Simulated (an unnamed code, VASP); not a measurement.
The cost of calculations on Cs2MoS4

The system is a crystal of composition Cs2MoS4. A relaxation of cell and atoms at the r²SCAN+rVV10 level (7 atoms, 4×4×4 k mesh) needed 2.9 min in the unnamed code, on 4 threads of an Arm Neoverse V1.

Starting cell: 7 atoms, space group I-42m, edges of 7.938 Å, angles of 119.2°, 119.2° and 91.4°, 51.14 Å³ per atom. Relaxation of cell and atoms, run with the unnamed code. Settings: plane waves to 500 eV with PAW; a 4×4×4 k mesh; no spin polarisation. r²SCAN+rVV10 took 2.9 min on 4 threads of an Arm Neoverse V1. Result: relaxed volume 49.92 Å³/atom, gap 2.26 eV.

The cell is the same as at the start above. Single point with forces, stress and fields on a grid, run with VASP 6.6.1. Settings: plane waves to 500 eV with PAW (Cs_sv, Mo_sv, S); a 6×6×6 k mesh; no spin polarisation; PBEsol. Result: gap 2.02 eV, pressure 0.0 GPa, largest force 0.008 eV/Å.

The r²SCAN+rVV10 run was launched with:
    dft run input.yaml --threads 4 --pin off --max-ram 4608MiB --backend cpu --events-out ev --progress --plain --runs-dir out

Times are wall-clock times, each measured once on a shared host, where other jobs can slow it. The times of the unnamed code are those of a development build of December 2026. Gaps are read on the k mesh, which can miss the band edges. Results belong to these settings; their convergence is not shown here.
